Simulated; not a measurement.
# C2H7BO2 at 2 levels of theory: results, times and hardware

C2H7BO2 (SMILES CCB(O)O) has 12 atoms, and is taken here as neutral and with spin multiplicity 3, which need not be its ground state. A run at the RPA@HF/cc-pVTZ level (248 basis functions) finished in 15 s, on 4 threads of an Intel Xeon at 2.5 GHz. Every run below took under a minute.

Neighbour distances include: B–O 1.36 to 1.37 Å, C–C 1.52 Å, B–C 1.58 Å, O–H 0.96 Å. Single point, run with an electronic-structure code. Settings: cc-pVTZ (248 functions); unrestricted; no search from other starts. RPA@HF (5 frozen orbitals) took 15 s on 4 threads of an Intel Xeon at 2.5 GHz. Result: energy −255.24568 hartree, correlation energy −1.10574 hartree.

Neighbour distances include: B–O 1.36 to 1.37 Å, C–C 1.52 Å, B–C 1.58 Å, O–H 0.96 Å. Single point, run with an electronic-structure code. Settings: def2-TZVPD (254 functions); unrestricted. PBE0 took 44 s on 2 threads of an Arm Neoverse V2. Result: energy −255.37858 hartree.

The RPA@HF/cc-pVTZ run was launched with `dft run in.yaml --threads 4 --pin off --events-out ev --progress --plain --max-ram 10444MiB`.

Times are wall-clock times, each measured once on a host shared with other jobs, which makes it rough. The program was a development build of December 2026, and later builds may differ in speed. Unless noted, its times include a search for a lower state from other starts. The results hold for the settings shown, and need not be converged.
